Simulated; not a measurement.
# SiH2OF: results and run times by method

SiH2OF has 5 atoms, and is taken here with a charge of −1 and with spin multiplicity 1. A run at the CCSD(T)/def2-TZVPPD level (162 basis functions) finished in 25 s, on 2 threads of an Arm Neoverse V1.

Neighbour distances: Si–O 1.58 Å, Si–H 1.59 Å, F–H 1.03 Å. No bond of normal length joins SiHO and HF, which come within 1.35 Å. Single points, run with an electronic-structure code. Settings: def2-TZVPPD (162 functions). Each one ran with 2 threads of an Arm Neoverse V1.
- PBE-D4: 1.3 s; energy −465.60500 hartree
- r²SCAN-D4: 2.9 s; energy −465.81234 hartree
- B3LYP-D4: 2.0 s; energy −465.95375 hartree
- PBE0-D4: 1.6 s; energy −465.62007 hartree, HOMO–LUMO gap 3.96 eV
- ωB97M-V: 6.5 s; energy −465.85262 hartree
- CCSD(T) (7 frozen orbitals): 25 s; energy −465.20230 hartree, correlation energy −0.68292 hartree

On like hardware and at like settings, r²SCAN-D4 took about 2.2 times as long as PBE-D4, ωB97M-V about 5.0 times and CCSD(T) about 19 times.

The CCSD(T) run was launched with `dft run in.yaml --threads 2 --pin off --events-out ev --progress --plain --max-ram 4352MiB`.

Each time is the wall time of a single run on a shared host, where other jobs can slow it. The program was a development build of December 2026, and later builds may differ in speed. Unless noted, its times include a search for a lower state from other starts. Results belong to these settings; their convergence is not shown here.
